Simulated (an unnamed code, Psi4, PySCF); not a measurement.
# How long does CCSD(T) take for CH4FIn?

CH4FIn (SMILES [CH3][InH][F]) has 7 atoms, and is taken here as neutral and with spin multiplicity 1. A run at the CCSD(T)/SBKJC level (55 basis functions) took 9.9 s in PySCF, on 1 thread of an Arm Neoverse N1.

Neighbour distances: In–F 1.96 Å, In–C 2.21 Å, In–H 1.72 Å, C–H 1.08 to 1.09 Å. Single points with forces, run with Psi4 1.11. Settings: def2-SVPD (107 functions); core potential. Each run used 1 thread of an Intel Xeon 6975P-C (Granite Rapids).
- r²SCAN: energy −330.39939 hartree, HOMO–LUMO gap 5.20 eV, dipole 3.53 D
- B3LYP: energy −330.47199 hartree, HOMO–LUMO gap 6.10 eV, dipole 3.63 D
- PBE0: energy −330.25184 hartree, HOMO–LUMO gap 6.61 eV, dipole 3.62 D

No ratio to r²SCAN is drawn for B3LYP or PBE0, since the runs differ in settings.

Another geometry was used too. Neighbour distances: In–F 1.97 Å, In–C 2.14 Å, In–H 1.72 Å, C–H 1.08 Å. Single point, run with PySCF 2.14.0. Settings: SBKJC (55 functions); core potential. CCSD(T) (4 frozen orbitals) took 9.9 s on 1 thread of an Arm Neoverse N1. Result: energy −220.26051 hartree, correlation energy −0.35166 hartree.

Neighbour distances at the start: In–F 1.96 Å, In–C 2.21 Å, In–H 1.72 Å, C–H 1.08 to 1.09 Å. Geometry optimisation, computed with the unnamed code. Settings: def2-SVP (74 functions); core potential; LDA. Result: energy −329.02686 hartree, dipole 3.20 D.

The CCSD(T)/SBKJC run was launched with `OMP_NUM_THREADS=1 python run.py`.

Each time is the wall time of a single run on a host shared with other jobs, which makes it rough. The results hold for the settings shown, and need not be converged.
